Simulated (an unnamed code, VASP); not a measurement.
# How long does r²SCAN take for Ga16Bi3As13?

The system is a periodic cell of composition Ga16Bi3As13. A run at the r²SCAN level (64 atoms, 1×1×1 shifted k mesh) finished in 12 min in VASP, with 4 MPI ranks on an AMD EPYC 9R45 (Zen 5).

Cell: 64 atoms, space group P1, edges of 11.563 Å, angles of 90°, 24.15 Å³ per atom. Single points with forces and stress, run with VASP 6.6.1. Settings: a 1×1×1 shifted k mesh; no spin polarisation; symmetry off.
- PBEsol (plane waves to 500 eV with PAW (As, Bi_d, Ga_d)): 42 min with 1 MPI rank on an Intel Xeon Platinum 8259CL (Cascade Lake); gap 0.79 eV, pressure 0.1 GPa, largest force 0.018 eV/Å
- r²SCAN (plane waves to 550 eV with PAW (As, Bi_d, Ga_d); also fields on a grid): 12 min with 4 MPI ranks on an AMD EPYC 9R45 (Zen 5); gap 1.19 eV, pressure 0.4 GPa, largest force 0.041 eV/Å

No ratio is drawn from the two times, since the runs differ in hardware and settings. The time of r²SCAN includes a first step with PBE, which took 3.7 min.

The cell is the same as above. Single point with forces, populations and analysis of states, run with the unnamed code. Settings: plane waves to 500 eV with PAW; a 1×1×1 shifted k mesh; no spin polarisation; symmetry off. r²SCAN result: gap 1.20 eV, largest force 0.040 eV/Å.

Each step of the r²SCAN (VASP) run was launched with `mpirun -np 4 vasp_std > vasp.out`.

Times are wall-clock times, each measured once on a shared host, where other jobs can slow it. Gaps are read on the k mesh, which can miss the band edges. Results belong to these settings; their convergence is not shown here.
